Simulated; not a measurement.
# Pb31SbS32: results and run times by method

The system is a supercell of composition Pb31SbS32. A run at the HSE06 level (64 atoms, 1×1×1 shifted k mesh) finished in 1.7 min, on one NVIDIA GB300 GPU and 8 threads of an Arm Neoverse V2. Every run below took under five minutes.

Cell: 64 atoms, edges of 11.800 Å, angles of 90°, 25.67 Å³ per atom. Single points with forces, populations and analysis of states, run with an electronic-structure code. Settings: a 1×1×1 shifted k mesh; spin-polarised; symmetry off. Hardware for each run: one NVIDIA GB300 GPU and 8 threads of an Arm Neoverse V2.

| Method | Basis | Gap (eV) | Largest force (eV/Å) | Net moment (μB) | Wall time |
| --- | --- | --- | --- | --- | --- |
| r²SCAN | PAW, 500 eV | 0.11 | 0.108 | 0.99 | 13 s |
| HSE06 | PAW, 420 eV | – | 0.170 | – | 1.7 min |

No cost ratio is given, since the runs differ in settings. At one k point in this cell, the results of HSE06 may be off.

The HSE06 run was launched with `dft run in.yaml --threads 8 --pin off --max-ram 118750MiB --runs-dir r --events-out ev --progress --plain --backend cuda --devices 0,`.

Times are wall-clock times, each measured once on a host shared with other jobs, which makes it rough. Other jobs may have used the GPU too. The times of the program are those of a development build of December 2026. With spin, its times can include a search for a lower state. Gaps lie between the cell's highest filled and lowest empty level on the k mesh. The results hold for the settings shown, and need not be converged.
